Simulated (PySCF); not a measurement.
The cost of calculations on C6H11B

C6H11B (SMILES C=CCBC1CC1) has 18 atoms, and is taken here as neutral and with spin multiplicity 1. An NMR calculation at the PBE0/pcSseg-1 level (174 basis functions) took 21 s in PySCF, on 1 thread of an Arm Neoverse V1.

Neighbour distances: C–C 1.32 to 1.52 Å, B–C 1.54 to 1.59 Å, C–H 1.08 to 1.10 Å, B–H 1.17 Å. NMR calculations with field gradients, run with PySCF 2.14.0 (with in-house routines). Settings: pcSseg-1 (174 functions); density fitting. Each run used 1 thread of an Arm Neoverse V1.

Method   Mean C shielding (ppm)  Mean H shielding (ppm)  HOMO–LUMO gap (eV)  Wall time  Notes
HCTH407  127.4                   28.61                   4.27                36 s       also a triplet excitation
PW91     122.2                   28.51                   4.14                35 s       also a triplet excitation
PBE0     128.9                   28.64                   6.27                21 s

No ratio to HCTH407 is drawn for PBE0, since the runs differ in settings.

Times are wall-clock times, each measured once on a shared host, where other jobs can slow it. Results belong to these settings; their convergence is not shown here.
